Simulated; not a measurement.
Timings for C3H4BrF: BLYP, CCSD(T) and more

C3H4BrF (SMILES C=C(Br)CF) has 9 atoms, and is taken here as neutral and with spin multiplicity 1. A run at the CCSD(T)/def2-TZVPP level (228 basis functions) finished in 3.0 min, on 4 threads of an Arm Neoverse V1. Every run below took under five minutes.

Neighbour distances: C–Br 1.89 Å, C–F 1.37 Å, C–C 1.32 to 1.49 Å, C–H 1.08 to 1.10 Å. Single points, run with an electronic-structure code. Each one ran with 4 threads of an Arm Neoverse V1.

Method     Basis                         Energy (hartree)  Correlation energy (hartree)  HOMO–LUMO gap (eV)  Dipole (D)  Wall time  Notes
BLYP-D4    def2-TZVPP (228 functions)    −2790.76266       –                             5.05                –           2.0 s
revPBE-D4  def2-TZVPP (228 functions)    −2790.51690       –                             5.11                –           2.1 s
B97M-V     def2-TZVPP (228 functions)    −2790.28840       –                             5.63                –           10 s
r²SCAN-D4  def2-TZVPP (228 functions)    −2790.65762       –                             5.53                0.12        5.0 s      also forces
HF         x2c-TZVPPall (228 functions)  −2820.00899       –                             –                   –           1.4 s
HSE06-D4   def2-TZVPP (228 functions)    −2790.24655       –                             6.44                –           3.3 s
LC-ωPBE    def2-TZVPP (228 functions)    −2790.29231       –                             12.20               –           2.6 s
PBE0-D4    def2-TZVPP (228 functions)    −2790.25326       –                             7.22                –           3.0 s
B2PLYP     def2-TZVPP (228 functions)    −2790.24068       –                             –                   –           5.5 s      13 frozen orbitals
MP2        def2-QZVPP (437 functions)    −2789.29146       −1.38774                      –                   –           23 s       13 frozen orbitals
RPA@PBE    def2-TZVPP (228 functions)    −2789.36427       −1.57771                      –                   –           5.5 s      13 frozen orbitals
CCSD(T)    def2-TZVPP (228 functions)    −2788.92681       −1.08185                      –                   –           3.0 min    13 frozen orbitals

At the same numerical settings on the same kind of machine, B2PLYP/def2-TZVPP took about 2.7 times as long as BLYP-D4/def2-TZVPP, RPA@PBE/def2-TZVPP about 2.7 times and CCSD(T)/def2-TZVPP about 90 times. No ratio to BLYP-D4/def2-TZVPP is drawn for r²SCAN-D4/def2-TZVPP or MP2/def2-QZVPP, since the runs differ in settings.

The CCSD(T)/def2-TZVPP run was launched with:
    dft run in.yaml --threads 4 --pin off --events-out ev --progress --plain --max-ram 10444MiB

Each time is the wall time of a single run on a shared host, where other jobs can slow it. The program was a development build of December 2026, and later builds may differ in speed. Unless noted, its times include a search for a lower state from other starts. Results belong to these settings; their convergence is not shown here.
